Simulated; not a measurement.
# The cost of calculations on Ga36AlN35H

The system is a supercell of composition Ga36AlN35H with a charge of +1 per cell. A run at the HSE06 level (73 atoms, 1×1×1 shifted k mesh) needed 78 s, on one NVIDIA H100 GPU and 4 threads of an AMD EPYC 7R13 (Zen 3), building on an earlier run. Every run below took under five minutes.

Cell: 73 atoms, edges of 9.656, 9.656 and 10.487 Å, angles of 90°, 90° and 120°, 11.60 Å³ per atom. Single points with forces, computed with an electronic-structure code. Settings: spin-polarised; total moment held. Each one ran with one NVIDIA H100 GPU and 4 threads of an AMD EPYC 7R13 (Zen 3).

| Method | Basis | k mesh | Gap (eV) | Largest force (eV/Å) | Net moment (μB) | Wall time | Notes |
| --- | --- | --- | --- | --- | --- | --- | --- |
| PBE | PAW (an earlier set), 420 eV | 2×2×2 shifted | 0.28 | 0.138 | 2.00 | 25 s | started from an earlier run; also populations, field gradients and analysis of states |
| r²SCAN | PAW (an earlier set), 500 eV | 2×2×2 shifted | 0.67 | 0.357 | 2.00 | 16 s |  |
| HSE06 | PAW (an earlier set), 420 eV | 1×1×1 shifted | 1.40 | 0.270 | 2.00 | 78 s | started from an earlier run; also populations, field gradients and analysis of states |

No ratio to PBE is drawn for r²SCAN or HSE06, since the runs differ in settings.

Each time is the wall time of a single run on a host shared with other jobs, which makes it rough. Other jobs may have used the GPU too. The times of the program are those of a development build of December 2026. With spin, its times can include a search for a lower state. Gaps lie between the cell's highest filled and lowest empty level on the k mesh. The 1×1×1 mesh is coarse, and a denser one would cost more. Results belong to these settings; their convergence is not shown here.
